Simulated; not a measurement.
# How long does r²SCAN take for Rb2In3?

The system is a crystal of composition Rb2In3. A relaxation of cell and atoms at the r²SCAN level (10 atoms, 8×8×8 k mesh) needed 3.8 min, on 4 threads of an Intel Xeon Platinum 8488C (Sapphire Rapids).

Starting cell: 10 atoms, space group I4/mmm, edges of 9.348 Å, angles of 136.6°, 136.6° and 63.1°, 38.10 Å³ per atom. Relaxations of cell and atoms, computed with an electronic-structure code. Settings: an 8×8×8 k mesh; no spin polarisation.

| Method | Basis | Relaxed volume (Å³/atom) | Gap (eV) | Wall time | Hardware |
| --- | --- | --- | --- | --- | --- |
| PBE | PAW, 420 eV | 39.85 | none | 9.7 min | 1 thread, Arm Neoverse V2 |
| r²SCAN | PAW, 500 eV | 38.04 | 0.29 | 3.8 min | 4 threads, Intel Xeon Platinum 8488C (Sapphire Rapids) |

No ratio is drawn from the two times, since the runs differ in hardware and settings.

The r²SCAN run was launched with `dft run input.yaml --threads 4 --pin off --max-ram 10240MiB --backend cpu --events-out ev --progress --plain --runs-dir out`.

Each time is the wall time of a single run on a host shared with other jobs, which makes it rough. The times of the program are those of a development build of December 2026. Gaps are read on the k mesh, which can miss the band edges. Results belong to these settings; their convergence is not shown here.
